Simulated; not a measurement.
# Timings for C4H8Br2: PBE, CCSD(T) and more

C4H8Br2 has 14 atoms, and is taken here with a charge of +1 and with spin multiplicity 2. A run at the CCSD(T)/def2-TZVPP level (332 basis functions) finished in 4.8 min, on one NVIDIA H100 GPU and 2 threads of an AMD EPYC 7R13 (Zen 3). Every run below took under five minutes.

Neighbour distances: C–Br 1.97 Å, C–C 1.51 to 1.52 Å, C–H 1.09 Å. Single points, computed with an electronic-structure code. Settings: unrestricted. Hardware for each run: one NVIDIA H100 GPU and 2 threads of an AMD EPYC 7R13 (Zen 3).

| Method | Basis | Energy (hartree) | Correlation energy (hartree) | Wall time | Notes |
| --- | --- | --- | --- | --- | --- |
| PBE-D4 | def2-TZVPP (332 functions) | −5304.30234 | – | 10 s |  |
| r²SCAN-D4 | def2-TZVPP (332 functions) | −5305.15262 | – | 12 s |  |
| B3LYP-D4 | def2-TZVPP (332 functions) | −5305.35221 | – | 10 s |  |
| PBE0-D4 | def2-TZVPP (332 functions) | −5304.48976 | – | 8.0 s |  |
| ωB97M-V | def2-TZVPP (332 functions) | −5304.87545 | – | 55 s |  |
| B2PLYP | def2-TZVPP (332 functions) | −5304.34603 | – | 35 s | 22 frozen orbitals |
| MP2 | def2-QZVPP (646 functions) | −5302.68275 | −1.89337 | 37 s | 22 frozen orbitals |
| CCSD(T) | def2-TZVPP (332 functions) | −5302.00604 | −1.32277 | 4.8 min | 22 frozen orbitals |

No ratio to PBE-D4/def2-TZVPP is drawn for the higher levels, because of different settings or searches for a lower state.

The CCSD(T)/def2-TZVPP run was launched with `dft run in.yaml --threads 2 --pin off --events-out ev --progress --plain --max-ram 31744MiB --backend cuda --devices 0, --max-vram 18GiB`.

Each time is the wall time of a single run on a host shared with other jobs, which makes it rough. Other jobs may have used the GPU too. The program was a development build of December 2026, and later builds may differ in speed. Unless noted, its times include a search for a lower state from other starts. Results belong to these settings; their convergence is not shown here.
